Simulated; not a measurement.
# CH5FGeOS at 8 levels of theory: results, times and hardware

CH5FGeOS (SMILES C[O][GeH]([F])[SH]) has 10 atoms, and is taken here as neutral and with spin multiplicity 1. A run at the CCSD(T)/def2-TZVPP level (253 basis functions) finished in 26 s, on one NVIDIA H100 GPU and 2 threads of an AMD EPYC 7R13 (Zen 3). Every run below took under five minutes.

Neighbour distances include: Ge–S 2.21 Å, Ge–F 1.74 Å, Ge–O 1.75 Å, C–O 1.41 Å. Single points, computed with an electronic-structure code.

| Method | Basis | Energy (hartree) | Correlation energy (hartree) | HOMO–LUMO gap (eV) | Dipole (D) | Wall time | Hardware | Notes |
| --- | --- | --- | --- | --- | --- | --- | --- | --- |
| PBE-D4 | def2-TZVPP (253 functions) | −2690.85297 | – | 5.42 | 0.81 | 4.6 s | 2 threads, AMD EPYC 7R13 (Zen 3) | also forces |
| r²SCAN-D4 | def2-TZVPP (253 functions) | −2691.42935 | – | 6.01 | 0.83 | 8.0 s | 2 threads, AMD EPYC 7R13 (Zen 3) | also forces |
| B3LYP-D4 | def2-TZVPP (253 functions) | −2691.64349 | – | 7.15 | 0.90 | 10 s | 2 threads, AMD EPYC 7R13 (Zen 3) | also forces |
| PBE0-D4 | def2-TZVPP (253 functions) | −2690.94424 | – | 7.72 | – | 7.0 s | 2 threads, AMD EPYC 7R13 (Zen 3) |  |
| ωB97M-V | def2-TZVPP (253 functions) | −2691.35518 | – | 11.98 | 0.88 | 21 s | 2 threads, AMD EPYC 7R13 (Zen 3) | also forces |
| B2PLYP | def2-TZVPP (253 functions) | −2690.93208 | – | – | – | 12 s | 2 threads, AMD EPYC 7R13 (Zen 3) | 17 frozen orbitals |
| MP2 | def2-QZVPP (480 functions) | −2689.65990 | −1.42507 | – | – | 20 s | 1 × NVIDIA H100 + 2 threads, AMD EPYC 7R13 (Zen 3) | 17 frozen orbitals |
| CCSD(T) | def2-TZVPP (253 functions) | −2689.33473 | −1.16381 | – | – | 26 s | 1 × NVIDIA H100 + 2 threads, AMD EPYC 7R13 (Zen 3) | 17 frozen orbitals |

At the same numerical settings on the same kind of machine, r²SCAN-D4/def2-TZVPP took about 1.7 times as long as PBE-D4/def2-TZVPP, and ωB97M-V/def2-TZVPP about 4.4 times. No ratio to PBE-D4/def2-TZVPP is drawn for the other higher levels, because of different hardware or settings or possibly different loads on the hosts. A busy host probably lengthened the runs of MP2/def2-QZVPP and CCSD(T)/def2-TZVPP.

Neighbour distances at the start include: Ge–S 2.21 Å, Ge–F 1.78 Å, Ge–O 1.73 Å, C–O 1.42 Å. Geometry optimisation, computed with an electronic-structure code. Settings: def2-TZVP (208 functions). PBE0-D4 took 1.8 min on one NVIDIA H100 GPU and 2 threads of an AMD EPYC 7R13 (Zen 3). Result: energy −2690.94230 hartree, dipole 0.86 D.

A busy host probably lengthened the run of PBE0-D4.

The CCSD(T)/def2-TZVPP run was launched with `dft run in.yaml --threads 2 --pin off --events-out ev --progress --plain --max-ram 32768MiB --backend cuda --devices 0, --max-vram 18GiB`.

Each time is the wall time of a single run on a shared host, where other jobs can slow it. Other jobs may have used the GPU too. The times of the program are those of a development build of December 2026. Unless noted, its times include a search for a lower state from other starts. Results belong to these settings; their convergence is not shown here.
